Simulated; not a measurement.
Timings for C2H3NO2: PBE, CCSD(T) and more

C2H3NO2 (SMILES NC=O.[C-]#[O+]) has 8 atoms, and is taken here as neutral and with spin multiplicity 1. A run at the CCSD(T)/def2-TZVPPD level (242 basis functions) finished in 2.0 min, on 4 threads of an Arm Neoverse V1. Every run below took under five minutes.

Neighbour distances: C–O 1.12 to 1.21 Å, C–N 1.35 Å, N–H 1.00 to 1.01 Å, C–H 1.11 Å. No bond of normal length joins CO and CH3NO, which come within 2.87 Å. Single points, run with an electronic-structure code. Each run used 4 threads of an Arm Neoverse V1.

Method     Basis                        Energy (hartree)  Correlation energy (hartree)  Wall time  Notes
PBE-D4     def2-TZVPPD (242 functions)  −283.02113        –                             1.5 s
revPBE-D4  def2-TZVPPD (242 functions)  −283.26861        –                             1.5 s
B97M-V     def2-TZVPPD (242 functions)  −283.28089        –                             6.5 s
r²SCAN-D4  def2-TZVPPD (242 functions)  −283.18284        –                             3.2 s
HF         STO-3G (28 functions)        −277.90979        –                             0.10 s
B3LYP-D4   def2-TZVPPD (242 functions)  −283.34559        –                             2.1 s
HSE06-D4   def2-TZVPPD (242 functions)  −283.00332        –                             2.4 s
ωB97M-V    def2-TZVPPD (242 functions)  −283.25276        –                             6.5 s
B2PLYP     def2-TZVPPD (242 functions)  −283.13888        –                             4.6 s      5 frozen orbitals
MP2        def2-QZVPPD (420 functions)  −282.83768        −1.02820                      14 s       5 frozen orbitals
CCSD(T)    def2-TZVPPD (242 functions)  −282.81542        −1.01779                      2.0 min    5 frozen orbitals

With matching settings and hardware, ωB97M-V/def2-TZVPPD took about 4.3 times as long as PBE-D4/def2-TZVPPD, B2PLYP/def2-TZVPPD about 3.0 times and CCSD(T)/def2-TZVPPD about 81 times. No ratio to PBE-D4/def2-TZVPPD is drawn for MP2/def2-QZVPPD, since the runs differ in settings.

The CCSD(T)/def2-TZVPPD run was launched with:
    dft run in.yaml --threads 4 --pin off --events-out ev --progress --plain --max-ram 9574MiB

Each time is the wall time of a single run on a shared host, where other jobs can slow it. The program was a development build of December 2026, and later builds may differ in speed. Unless noted, its times include a search for a lower state from other starts. Results belong to these settings; their convergence is not shown here.
